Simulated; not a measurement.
# Timings for C4H12Si: PBE, CCSD(T) and more

C4H12Si has 17 atoms, and is taken here as neutral and with spin multiplicity 1. A run at the CCSD(T)/def2-TZVPP level (334 basis functions) took 5.5 min, on 8 threads of an Arm Neoverse V1. Every run below took under ten minutes.

Neighbour distances: Si–C 1.95 to 2.33 Å, C–C 1.44 to 1.48 Å, Si–H 1.51 to 1.52 Å, C–H 1.08 to 1.10 Å. The geometry comes from a search for a transition state. Single points, run with an electronic-structure code. Each run used 8 threads of an Arm Neoverse V1.

| Method | Basis | Energy (hartree) | Correlation energy (hartree) | HOMO–LUMO gap (eV) | Wall time | Notes |
| --- | --- | --- | --- | --- | --- | --- |
| LDA | def2-TZVPP (334 functions) | −446.38110 | – | – | 1.6 s |  |
| PBE-D4 | def2-TZVPP (334 functions) | −448.70733 | – | – | 2.4 s |  |
| B97M-V | def2-TZVPP (334 functions) | −449.01136 | – | – | 9.5 s |  |
| r²SCAN-D4 | def2-TZVPP (334 functions) | −448.95204 | – | – | 4.3 s |  |
| HF | STO-3G (41 functions) | −441.96143 | – | – | 0.15 s |  |
| B3LYP-D4 | def2-TZVPP (334 functions) | −449.12825 | – | – | 2.8 s |  |
| PBE0-D4 | def2-TZVPP (334 functions) | −448.76131 | – | 4.83 | 3.2 s |  |
| ωB97M-V | def2-TZVPP (334 functions) | −448.94168 | – | – | 8.5 s |  |
| PBE-QIDH | def2-TZVPP (334 functions) | −448.64112 | – | – | 7.0 s | 9 frozen orbitals |
| MP2 | def2-QZVPP (658 functions) | −448.23402 | −0.92527 | – | 33 s | 9 frozen orbitals |
| RPA@PBE | def2-TZVPP (334 functions) | −448.74816 | −1.51932 | – | 6.5 s | 9 frozen orbitals |
| CCSD(T) | def2-TZVPP (334 functions) | −448.26789 | −0.97603 | – | 5.5 min | 9 frozen orbitals |

On like hardware and at like settings, PBE-QIDH/def2-TZVPP took about 3.0 times as long as PBE-D4/def2-TZVPP, RPA@PBE/def2-TZVPP about 2.8 times and CCSD(T)/def2-TZVPP about 140 times. No ratio to PBE-D4/def2-TZVPP is drawn for MP2/def2-QZVPP, since the runs differ in settings.

The CCSD(T)/def2-TZVPP run was launched with `dft run in.yaml --threads 8 --pin off --events-out ev --progress --plain --max-ram 19148MiB`.

Each time is the wall time of a single run on a shared host, where other jobs can slow it. The program was a development build of December 2026, and later builds may differ in speed. Unless noted, its times include a search for a lower state from other starts. The results hold for the settings shown, and need not be converged.
